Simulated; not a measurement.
How long does PBE0 take for CH2FI?

CH2FI (SMILES FCI) has 5 atoms, and is taken here as neutral and with spin multiplicity 3, which need not be its ground state. A run at the PBE0/def2-TZVPD level (154 basis functions) took 7.2 s, on 2 threads of an Intel Xeon Platinum 8488C (Sapphire Rapids). Every run below took under ten seconds.

Neighbour distances: C–I 2.17 Å, C–F 1.36 Å, C–H 1.09 Å. Single point, run with an electronic-structure code. Settings: def2-TZVPD (154 functions); unrestricted; core potential. PBE0 took 7.2 s on 2 threads of an Intel Xeon Platinum 8488C (Sapphire Rapids). Result: energy −436.62138 hartree.

Another geometry was used too. Neighbour distances: C–I 2.16 Å, C–F 1.34 Å, C–H 1.09 Å. Single point, computed with an electronic-structure code. Settings: def2-SVP (64 functions); unrestricted; no search from other starts; core potential. r²SCAN-D4 took 1.3 s on 2 threads of an Intel Xeon Platinum 8488C (Sapphire Rapids). Result: energy −436.60874 hartree.

The PBE0/def2-TZVPD run was launched with:
    dft run input.yaml --threads 2 --pin off --max-ram 4350MiB --events-out events.jsonl --progress --plain --runs-dir runs

Times are wall-clock times, each measured once on a shared host, where other jobs can slow it. The times of the program are those of a development build of December 2026. Unless noted, its times include a search for a lower state from other starts. Results belong to these settings; their convergence is not shown here.
